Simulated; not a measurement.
BSiH3: results and run times by method

BSiH3 has 5 atoms, and is taken here as neutral and with spin multiplicity 3, which need not be its ground state. A run at the CCSDT(Q)/cc-pVDZ level (47 basis functions) needed 35 s, on 1 thread of an Arm Neoverse V1. Every run below took under a minute.

Neighbour distances: B–H 1.19 Å. No bond of normal length joins BH2, H and Si, which come within 1.53 Å. The geometry need not be a minimum. Single points, computed with an electronic-structure code.

Method          Basis                    Energy (hartree)  Correlation energy (hartree)  Wall time  Hardware                                            Notes
PBE             cc-pVDZ (47 functions)   −315.75489        –                             7.5 s      1 thread, Arm Neoverse V1                           unrestricted
r²SCAN          cc-pVDZ (47 functions)   −315.90304        –                             18 s       1 thread, Arm Neoverse V1                           unrestricted
HF              cc-pVDZ (47 functions)   −315.20719        –                             1.4 s      1 thread, Arm Neoverse V1                           unrestricted
B3LYP           cc-pVDZ (47 functions)   −315.98201        –                             4.9 s      1 thread, Arm Neoverse V1                           unrestricted
PBE0            cc-pVDZ (47 functions)   −315.78905        –                             4.7 s      1 thread, Arm Neoverse V1                           unrestricted
ωB97M-V         cc-pVDZ (47 functions)   −315.89859        –                             8.5 s      1 thread, Arm Neoverse V1                           unrestricted
B2PLYP          cc-pVDZ (47 functions)   −315.78913        –                             6.0 s      1 thread, Arm Neoverse V1                           6 frozen orbitals; unrestricted
MP2             cc-pVDZ (47 functions)   −315.35332        −0.14613                      1.1 s      1 thread, Arm Neoverse V1                           6 frozen orbitals; unrestricted
RPA@PBE         cc-pVDZ (47 functions)   −315.51707        −0.34536                      9.0 s      1 thread, Arm Neoverse V1                           6 frozen orbitals; unrestricted
SC-NEVPT2(4,6)  cc-pVDZ (47 functions)   −315.35887        –                             5.5 s      1 thread, Arm Neoverse V1                           frozen core; restricted open-shell; also forces
CCSD(T)         cc-pVDZ (47 functions)   −315.40057        −0.19338                      5.0 s      1 thread, Arm Neoverse V1                           6 frozen orbitals; unrestricted
CCSD(T)         cc-pVTZ (106 functions)  −315.44899        −0.22692                      22 s       1 × NVIDIA H100 + 2 threads, AMD EPYC 7R13 (Zen 3)  6 frozen orbitals; unrestricted; also forces
CCSDT           STO-3G (17 functions)    −311.55232        −0.08108                      12 s       1 thread, Arm Neoverse V1                           no frozen orbitals; unrestricted; no search from other starts; also forces
CCSDT(Q)        cc-pVDZ (47 functions)   −315.40201        −0.19482                      35 s       1 thread, Arm Neoverse V1                           6 frozen orbitals; unrestricted

No ratio to PBE/cc-pVDZ is drawn for the higher levels, because of different hardware or settings or searches for a lower state. CCSDT(Q)/cc-pVDZ lies 1.44 millihartree below CCSD(T)/cc-pVDZ. A busy host probably lengthened the run of CCSD(T)/cc-pVTZ.

The CCSDT(Q)/cc-pVDZ run was launched with:
    dft run in.yaml --threads 1 --pin off --events-out ev --progress --plain --max-ram 2393MiB

Times are wall-clock times, each measured once on a shared host, where other jobs can slow it. Other jobs may have used the GPU too. The times of the program are those of a development build of December 2026. Unless noted, its times include a search for a lower state from other starts. Results belong to these settings; their convergence is not shown here.
